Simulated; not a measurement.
# Timings for K27SeCl26: PBE and r²SCAN

The system is a supercell of composition K27SeCl26 with a charge of −1 per cell. A run at the r²SCAN level (54 atoms, 2×2×2 k mesh) took 97 s, on 4 threads of an Arm Neoverse V2. Every run below took under five minutes.

Starting cell: 54 atoms, edges of 13.349 Å, angles of 60°, 31.15 Å³ per atom. Relaxation of the atoms, run with an electronic-structure code. Further output: populations, fields on a grid and field gradients. Settings: plane waves to 420 eV with PAW; a 2×2×2 k mesh; no spin polarisation. PBE took 97 s on 4 threads of an Arm Neoverse V2. Result: gap 2.34 eV.

Cell: 54 atoms, edges of 13.349 Å, angles of 60°, 31.15 Å³ per atom. Its atoms' positions may differ from those above. Single point with forces, stress, populations, fields on a grid and field gradients, computed with an electronic-structure code. Settings: plane waves to 500 eV with PAW; a 2×2×2 k mesh; no spin polarisation. r²SCAN took 97 s on 4 threads of an Arm Neoverse V2. Result: gap 2.77 eV, largest force 0.023 eV/Å.

The r²SCAN run was launched with `dft run input.yaml --threads 4 --pin off --max-ram 8192MiB --backend cpu --events-out ev --progress --plain --runs-dir out`.

Each time is the wall time of a single run on a shared host, where other jobs can slow it. The program was a development build of December 2026, and later builds may differ in speed. Gaps lie between the cell's highest filled and lowest empty level on the k mesh. The results hold for the settings shown, and need not be converged.
